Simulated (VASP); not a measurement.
# Zr2BCPO2: results and run times by method

The system is an interface cell of composition Zr2BCPO2. A run at the HSE06 level (7 atoms, 6×6×1 k mesh) needed 31 min in VASP, with 4 MPI ranks on an Intel Xeon Platinum 8375C (Ice Lake).

Cell: 7 atoms, edges of 3.249, 3.249 and 22.800 Å, angles of 90°, 90° and 120°. Single points with forces and stress, run with VASP 6.6.1. Settings: no spin polarisation.

| Method | Basis | k mesh | Gap (eV) | Largest force (eV/Å) | Wall time | Hardware | Notes |
| --- | --- | --- | --- | --- | --- | --- | --- |
| PBE | PAW (B, C, O, P, Zr_sv), 520 eV | 12×12×1 | 0.79 | 0.267 | 3.0 min | 1 MPI rank, AMD EPYC (Zen 5) |  |
| r²SCAN+rVV10 | PAW (B, C, O, P, Zr_sv), 580 eV | 12×12×1 | 0.96 | 0.043 | 21 min | 1 MPI rank, Intel Xeon |  |
| HSE06 | PAW (B, C, O, P, Zr_sv), 520 eV | 6×6×1 | 1.28 | 0.226 | 31 min | 4 MPI ranks, Intel Xeon Platinum 8375C (Ice Lake) | also fields on a grid |

No ratio to PBE is drawn for r²SCAN+rVV10 or HSE06, since the runs differ in hardware and settings. The times of r²SCAN+rVV10 and HSE06 include a first step with PBE, which took 5.0 min and 26 s.

Each step of the HSE06 run was launched with `mpirun -np 4 vasp_std > vasp.out`.

Times are wall-clock times, each measured once on a shared host, where other jobs can slow it. Gaps lie between the cell's highest filled and lowest empty level on the k mesh. The results hold for the settings shown, and need not be converged.
